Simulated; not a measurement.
# HfZr3S8 at 5 levels of theory: results, times and hardware

The system is a crystal of composition HfZr3S8. A run at the HSE06 level (12 atoms, 4×4×4 k mesh) finished in 13 min, on 4 threads of an Intel Xeon at 2.7 GHz.

Starting cell: 12 atoms, space group C2/m, edges of 6.345, 7.111 and 7.111 Å, angles of 118°, 90° and 90°, 23.61 Å³ per atom. Relaxations of cell and atoms, run with an electronic-structure code. Further output: fields on a grid. Settings: a 6×6×6 k mesh; no spin polarisation. Each one ran with 4 threads of an Intel Xeon 6975P-C (Granite Rapids).
- PBE (plane waves to 420 eV with PAW): 3.2 min; relaxed volume 26.50 Å³/atom, gap 1.13 eV
- PBEsol-D3(BJ) (plane waves to 420 eV with PAW): 1.9 min; relaxed volume 20.42 Å³/atom, gap 0.31 eV
- r²SCAN+rVV10 (plane waves to 500 eV with PAW): 2.9 min; relaxed volume 22.72 Å³/atom, gap 1.18 eV

No ratio to PBE is drawn for r²SCAN+rVV10, since the runs differ in settings.

Another cell: 12 atoms, space group C2/m, edges of 6.283, 6.784 and 6.784 Å, angles of 115.4°, 90° and 90°, 21.78 Å³ per atom. Single points with forces, stress and bands on a path, computed with an electronic-structure code. Settings: plane waves to 420 eV with PAW; no spin polarisation.
- PBE-D3(BJ) (6×6×6 mesh): 13 s on 4 threads of an Intel Xeon 6975P-C (Granite Rapids); gap 0.68 eV, pressure 0.0 GPa, largest force 0.002 eV/Å
- HSE06 (4×4×4 mesh; also fields on a grid): 13 min on 4 threads of an Intel Xeon at 2.7 GHz; gap 1.45 eV, pressure 1.6 GPa, largest force 0.261 eV/Å

No cost ratio is given, since the runs differ in hardware and settings.

The HSE06 run was launched with `dft run input.yaml --threads 4 --pin off --max-ram 10240MiB --backend cpu --events-out ev --progress --plain --runs-dir out`.

Times are wall-clock times, each measured once on a shared host, where other jobs can slow it. The times of the program are those of a development build of December 2026. Gaps are read on the k mesh, which can miss the band edges. Results belong to these settings; their convergence is not shown here.
